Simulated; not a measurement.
# Timings for Ga4F4: PBE, RPA@PBE and more

Ga4F4 has 8 atoms, and is taken here as neutral and with spin multiplicity 1. A run at the RPA@PBE/def2-TZVP level (316 basis functions) needed 21 s, on 4 threads of an Arm Neoverse V1, building on an earlier run. Every run below took under a minute.

Neighbour distances: Ga–F 2.16 Å. Single points, run with an electronic-structure code. Settings: no search from other starts. Each run used 4 threads of an Arm Neoverse V1.

| Method | Basis | Energy (hartree) | Correlation energy (hartree) | HOMO–LUMO gap (eV) | Wall time | Notes |
| --- | --- | --- | --- | --- | --- | --- |
| PBE-D4 | def2-TZVP (316 functions) | −8097.76167 | – | 4.11 | 9.5 s | started from an earlier run; also forces |
| r²SCAN-D4 | def2-TZVP (316 functions) | −8099.07444 | – | 4.56 | 17 s | started from an earlier run |
| HF | STO-3G (92 functions) | −7995.67998 | – | 10.95 | 30 s |  |
| B3LYP-D4 | def2-TZVP (316 functions) | −8099.51073 | – | 5.52 | 19 s | started from an earlier run |
| LC-ωPBE | def2-TZVP (316 functions) | −8098.00859 | – | 10.25 | 11 s | started from an earlier run |
| PBE0-D4 | def2-TZVP (316 functions) | −8097.88658 | – | 5.82 | 22 s | started from an earlier run |
| B2PLYP | def2-TZVP (316 functions) | −8097.62220 | – | – | 27 s | 40 frozen orbitals; started from an earlier run |
| MP2 | def2-TZVP (316 functions) | −8093.06626 | −1.85521 | – | 21 s | 40 frozen orbitals; started from an earlier run |
| RPA@PBE | def2-TZVP (316 functions) | −8093.80079 | −2.76653 | – | 21 s | 40 frozen orbitals; started from an earlier run |

No ratio to PBE-D4/def2-TZVP is drawn for the higher levels, since the runs differ in settings.

The RPA@PBE/def2-TZVP run was launched with `dft run in.yaml --threads 4 --pin off --events-out ev --progress --plain --max-ram 4787MiB`.

Times are wall-clock times, each measured once on a host shared with other jobs, which makes it rough. The times of the program are those of a development build of December 2026. The results hold for the settings shown, and need not be converged.
